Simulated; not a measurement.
How long does CCSD(T) take for Ba3O3?

Ba3O3 has 6 atoms, and is taken here with a charge of +1 and with spin multiplicity 2. A run at the CCSD(T)/def2-SVP level (132 basis functions) took 3.1 min, on 4 threads of an Arm Neoverse V1, building on an earlier run. Every run below took under five minutes.

Neighbour distances: Ba–Ba 3.70 to 4.32 Å, Ba–O 2.25 to 2.48 Å, O–O 1.51 Å. Single points, computed with an electronic-structure code. Settings: unrestricted; no search from other starts; core potential; started from an earlier run. Hardware for each run: 4 threads of an Arm Neoverse V1.

Method        Basis                      Energy (hartree)  Correlation energy (hartree)  Wall time  Notes
PBE-D4        def2-TZVP (213 functions)  −302.10066        –                             8.0 s      also forces
B97M-V        def2-TZVP (213 functions)  −302.20687        –                             30 s
r²SCAN-D4     def2-TZVP (213 functions)  −302.18718        –                             15 s
CAM-B3LYP-D4  def2-TZVP (213 functions)  −302.08004        –                             12 s
HSE06-D4      def2-TZVP (213 functions)  −301.99755        –                             9.5 s
PBE0-D4       def2-TZVP (213 functions)  −302.01076        –                             10 s
MP2           def2-TZVP (213 functions)  −301.26783        −1.24358                      5.5 s      3 frozen orbitals
CCSD(T)       def2-SVP (132 functions)   −300.65243        −0.98145                      3.1 min    3 frozen orbitals

No ratio to PBE-D4/def2-TZVP is drawn for the higher levels, since the runs differ in settings.

The CCSD(T)/def2-SVP run was launched with:
    dft run in.yaml --threads 4 --pin off --events-out ev --progress --plain --max-ram 4787MiB

Times are wall-clock times, each measured once on a host shared with other jobs, which makes it rough. The times of the program are those of a development build of December 2026. Results belong to these settings; their convergence is not shown here.
